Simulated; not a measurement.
# CH4O3W: results and run times by method

CH4O3W has 9 atoms, and is taken here with a charge of −1 and with spin multiplicity 2. A run at the PBE0-D4/def2-TZVPD level (236 basis functions) needed 18 s, on 4 threads of an Intel Xeon 6975P-C (Granite Rapids), building on an earlier run. Every run below took under a minute.

Neighbour distances: W–O 1.89 Å, W–C 1.75 Å, O–H 0.96 Å, C–H 1.09 Å. Single points, computed with an electronic-structure code. Settings: def2-TZVPD (236 functions); unrestricted; no search from other starts; core potential; started from an earlier run. Hardware for each run: 4 threads of an Intel Xeon 6975P-C (Granite Rapids).

| Method | Energy (hartree) | Wall time |
| --- | --- | --- |
| PBE-D4 | −333.25297 | 9.5 s |
| r²SCAN-D4 | −333.38634 | 15 s |
| PBE0-D4 | −333.17509 | 18 s |

No ratio to PBE-D4 is drawn for r²SCAN-D4 or PBE0-D4, because of a start from an earlier run. The highest filled level lies above zero in at least one run, where the extra charge is then held only by the finite basis.

The PBE0-D4 run was launched with `dft run in.yaml --threads 4 --pin off --events-out ev --progress --plain --max-ram 3916MiB`.

Each time is the wall time of a single run on a shared host, where other jobs can slow it. The program was a development build of December 2026, and later builds may differ in speed. The results hold for the settings shown, and need not be converged.
